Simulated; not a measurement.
# What PBE and MP2 cost for N2H6S2

N2H6S2 (SMILES NS.NS) has 10 atoms, and is taken here as neutral and with spin multiplicity 1. A run at the MP2/def2-TZVP level (172 basis functions) took 7.8 s, on 1 thread of an Intel Xeon at 2.5 GHz (Skylake/Cascade Lake).

Neighbour distances: N–S 1.72 Å, S–H 1.34 Å, N–H 1.02 Å. No bond of normal length joins NH3S and NH3S, which come within 2.05 Å. Single points, run with an electronic-structure code. Settings: def2-TZVP (172 functions). Hardware for each run: 1 thread of an Intel Xeon at 2.5 GHz (Skylake/Cascade Lake).

| Method | Energy (hartree) | Correlation energy (hartree) | Wall time | Notes |
| --- | --- | --- | --- | --- |
| PBE-D4 | −909.06228 | – | 6.9 s |  |
| SVWN5 | −905.87447 | – | 3.6 s |  |
| PBE0-D3(BJ) | −909.13132 | – | 9.0 s |  |
| ωB97M-V | −909.43515 | – | 26 s |  |
| ωB97X-V | −909.37426 | – | 25 s |  |
| B2PLYP | −909.17953 | – | 16 s | 12 frozen orbitals |
| MP2 | −908.25928 | −0.77834 | 7.8 s | 12 frozen orbitals |

At the same numerical settings on the same kind of machine, ωB97M-V took about 3.8 times as long as PBE-D4, and B2PLYP about 2.3 times. No ratio to PBE-D4 is drawn for MP2, since the runs differ in settings.

The MP2 run was launched with `dft run in.yaml --threads 1 --pin off --max-ram 2610MiB --events-out events.jsonl --progress --plain --runs-dir runs`.

Times are wall-clock times, each measured once on a host shared with other jobs, which makes it rough. The times of the program are those of a development build of December 2026. Unless noted, its times include a search for a lower state from other starts. The results hold for the settings shown, and need not be converged.
